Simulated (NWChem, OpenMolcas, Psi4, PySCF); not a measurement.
# Timings for SiH2Cl2: PBE, CCSD and more

SiH2Cl2 has 5 atoms, and is taken here with a charge of −1 and with spin multiplicity 2. A run at the CCSD/6-311+G** level (102 basis functions) finished in 2.4 min in Psi4, on 1 thread of an Intel Xeon Platinum 8259CL (Cascade Lake).

Neighbour distances: Si–Cl 2.04 Å, Si–H 1.48 Å. Single points, run with Psi4 1.11. Settings: unrestricted.

| Method | Basis | Energy (hartree) | Correlation energy (hartree) | Wall time | Hardware | Notes |
| --- | --- | --- | --- | --- | --- | --- |
| PBE | 6-311+G** (102 functions) | −1210.65299 | – | 22 s | 1 thread, Intel Xeon Platinum 8375C (Ice Lake) |  |
| r²SCAN | 6-311+G** (102 functions) | −1211.08630 | – | 91 s | 1 thread, Intel Xeon Platinum 8375C (Ice Lake) | also forces |
| HF | 6-311+G** (102 functions) | −1209.15545 | – | 7.8 s | 1 thread, Intel Xeon Platinum 8375C (Ice Lake) | also forces |
| B3LYP | 6-31G* (61 functions) | −1211.10846 | – | 20 s | 1 thread, Intel Xeon Platinum 8375C (Ice Lake) | Cartesian functions; also forces |
| HSE06 | 6-311+G** (102 functions) | −1210.80492 | – | 80 s | 1 thread, Intel Xeon Platinum 8375C (Ice Lake) |  |
| B2PLYP | 6-311+G** (102 functions) | −1210.74715 | – | 34 s | 1 thread, Intel Xeon Platinum 8259CL (Cascade Lake) | 15 frozen orbitals; density fitting for correlation |
| MP2 | 6-311+G** (102 functions) | −1209.53456 | −0.37911 | 8.7 s | 1 thread, Intel Xeon Platinum 8375C (Ice Lake) | 15 frozen orbitals |
| MP3 | 6-311+G** (102 functions) | −1209.56917 | −0.41372 | 20 s | 1 thread, Intel Xeon 6975P-C (Granite Rapids) | 15 frozen orbitals |
| CCSD | 6-311+G** (102 functions) | −1209.57412 | −0.41868 | 2.4 min | 1 thread, Intel Xeon Platinum 8259CL (Cascade Lake) | 15 frozen orbitals |

No ratio to PBE/6-311+G** is drawn for the higher levels, since the runs differ in hardware or settings. The highest filled level lies above zero in at least one run, where the extra charge is then held only by the finite basis. MP2/6-311+G** gives 91 % of the correlation energy of CCSD/6-311+G**.

The geometry is the same as above. Single points, run with PySCF 2.14.0. Settings: 6-311+G** (102 functions); unrestricted.

| Method | Energy (hartree) | Hardware | Notes |
| --- | --- | --- | --- |
| PBE | −1210.65299 | 1 thread, Arm Neoverse V2 |  |
| r²SCAN | −1211.08766 | 1 thread, Arm Neoverse V2 |  |
| PBE0 | −1210.75199 | 1 thread, Arm Neoverse V2 |  |
| B2PLYP | −1210.74715 | 1 thread, Arm Neoverse V1 | 15 frozen orbitals |

The highest filled level lies above zero in at least one run, where the extra charge is then held only by the finite basis.

The geometry is the same as above. Single points, run with OpenMolcas 26.06. Settings: 6-311+G** (102 functions); unrestricted. Each one ran with 1 thread of an Arm Neoverse V2.

| Method | Energy (hartree) |
| --- | --- |
| PBE | −1210.65299 |
| r²SCAN | −1211.08766 |
| HF | −1209.16345 |
| B3LYP | −1211.23334 |

The highest filled level lies above zero in at least one run, where the extra charge is then held only by the finite basis.

The geometry is the same as above. Single points, run with NWChem 7.3.0. Settings: 6-311+G** (102 functions); unrestricted.

| Method | Energy (hartree) | Correlation energy (hartree) | Hardware | Notes |
| --- | --- | --- | --- | --- |
| HF | −1209.16345 | – | 1 thread, Intel Xeon Platinum 8375C (Ice Lake) |  |
| M06-2X | −1211.11964 | – | 1 thread, Intel Xeon Platinum 8488C (Sapphire Rapids) |  |
| B2PLYP | −1210.74663 | – | 1 thread, Intel Xeon Platinum 8488C (Sapphire Rapids) | 15 frozen orbitals |
| MP2 | −1209.53834 | −0.37489 | 1 thread, Intel Xeon Platinum 8375C (Ice Lake) | 15 frozen orbitals |

The highest filled level lies above zero in at least one run, where the extra charge is then held only by the finite basis.

The CCSD/6-311+G** run was launched with `python run.py`.

Each time is the wall time of a single run on a host shared with other jobs, which makes it rough. The results hold for the settings shown, and need not be converged.
